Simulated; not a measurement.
Timings for BGeSiH5: PBE0 and CCSD(T)

BGeSiH5 has 8 atoms, and is taken here as neutral and with spin multiplicity 1. A run at the CCSD(T)/def2-TZVP level (146 basis functions) finished in 17 s, on 2 threads of an Arm Neoverse V2. Every run below took under a minute.

Neighbour distances include: Ge–Si 2.53 Å, B–Ge 1.97 Å, B–Si 2.37 Å, Si–H 1.49 to 1.50 Å. Single points, computed with an electronic-structure code. Each one ran with 2 threads of an Arm Neoverse V2.

Method   Basis                       Energy (hartree)  Correlation energy (hartree)  HOMO–LUMO gap (eV)  Dipole (D)  Wall time  Notes
PBE0     def2-TZVPD (179 functions)  −2393.87994       –                             3.61                0.74        4.2 s      also forces
CCSD(T)  def2-TZVP (146 functions)   −2392.36566       −0.52713                      –                   –           17 s       15 frozen orbitals

No cost ratio is given, since the runs differ in settings.

The CCSD(T)/def2-TZVP run was launched with:
    dft run input.yaml --threads 2 --pin off --max-ram 4350MiB --events-out events.jsonl --progress --plain --runs-dir runs

Each time is the wall time of a single run on a shared host, where other jobs can slow it. The program was a development build of December 2026, and later builds may differ in speed. Unless noted, its times include a search for a lower state from other starts. Results belong to these settings; their convergence is not shown here.
